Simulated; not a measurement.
# How long does r²SCAN take for AlSiAsH4?

AlSiAsH4 has 7 atoms, and is taken here as neutral and with spin multiplicity 1. A run at the r²SCAN-D4/def2-SVP level (88 basis functions) took 5.1 s, on 1 thread of an AMD EPYC (Zen 3). Every run below took under ten seconds.

Neighbour distances include: Si–As 2.25 Å, Al–As 2.74 Å, Al–Si 2.59 Å, As–H 1.52 Å. Single points, computed with an electronic-structure code. Hardware for each run: 1 thread of an AMD EPYC (Zen 3).

| Method | Basis | Energy (hartree) | HOMO–LUMO gap (eV) | Wall time | Notes |
| --- | --- | --- | --- | --- | --- |
| r²SCAN-D4 | def2-SVP (88 functions) | −2769.62024 | 2.20 | 5.1 s | no search from other starts |
| HF | STO-3G (40 functions) | −2736.10574 | – | 0.80 s |  |

No ratio is drawn from the two times, since the runs differ in settings.

The r²SCAN-D4/def2-SVP run was launched with `dft run input.yaml --threads 1 --pin off --max-ram 2610MiB --events-out events.jsonl --progress --plain --runs-dir runs`.

Each time is the wall time of a single run on a host shared with other jobs, which makes it rough. The program was a development build of December 2026, and later builds may differ in speed. Unless noted, its times include a search for a lower state from other starts. The results hold for the settings shown, and need not be converged.
